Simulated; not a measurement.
# GaSi2H3Cl: results and run times by method

GaSi2H3Cl has 7 atoms, and is taken here as neutral and with spin multiplicity 2. A run at the r²SCAN-D4/def2-SVP level (101 basis functions) took 5.1 s, on 2 threads of an Intel Xeon Platinum 8259CL (Cascade Lake).

Neighbour distances include: Ga–Cl 2.34 Å, Ga–Si 2.65 Å, Si–Cl 2.63 Å, Si–Si 2.33 Å. Single points, run with an electronic-structure code. Settings: unrestricted. Each run used 2 threads of an Intel Xeon Platinum 8259CL (Cascade Lake).

| Method | Basis | Energy (hartree) | Wall time | Notes |
| --- | --- | --- | --- | --- |
| r²SCAN-D4 | def2-SVP (101 functions) | −2965.17364 | 5.1 s | no search from other starts |
| HF | STO-3G (48 functions) | −2928.51595 | 16 s |  |

No ratio is drawn from the two times, since the runs differ in settings. ⟨S²⟩ of the unrestricted determinant reaches 1.85, against 0.75 for a pure spin state.

The r²SCAN-D4/def2-SVP run was launched with `dft run input.yaml --threads 2 --pin off --max-ram 4350MiB --events-out events.jsonl --progress --plain --runs-dir runs`.

Times are wall-clock times, each measured once on a shared host, where other jobs can slow it. The times of the program are those of a development build of December 2026. Unless noted, its times include a search for a lower state from other starts. The results hold for the settings shown, and need not be converged.
